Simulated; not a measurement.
# How long does B3LYP take for Si32H38?

Si32H38 has 70 atoms, and is taken here with a charge of +1 and with spin multiplicity 2. A run at the B3LYP-D4/def2-TZVP level (1412 basis functions) needed 30 s, on one NVIDIA H100 GPU and 11 threads of an AMD EPYC 7R13 (Zen 3), building on an earlier run. Every run below took under a minute.

Neighbour distances: Si–Si 2.35 to 2.37 Å, Si–H 1.51 Å. Single points, run with an electronic-structure code. Settings: def2-TZVP (1412 functions); unrestricted; no search from other starts; density fitting. Each one ran with one NVIDIA H100 GPU and 11 threads of an AMD EPYC 7R13 (Zen 3).
- PBE-D4 (started from an earlier run): 16 s; energy −9282.53370 hartree
- B3LYP-D4 (started from an earlier run): 30 s; energy −9287.93188 hartree
- PBE0-D4: 35 s; energy −9283.42715 hartree

No ratio to PBE-D4 is drawn for B3LYP-D4 or PBE0-D4, because of different settings or a start from an earlier run.

The B3LYP-D4 run was launched with `dft run in.yaml --threads 11 --pin off --events-out ev --progress --plain --max-ram 110592MiB --backend cuda --devices 0, --max-vram 75GiB`.

Each time is the wall time of a single run on a host shared with other jobs, which makes it rough. The program was a development build of December 2026, and later builds may differ in speed. Results belong to these settings; their convergence is not shown here.
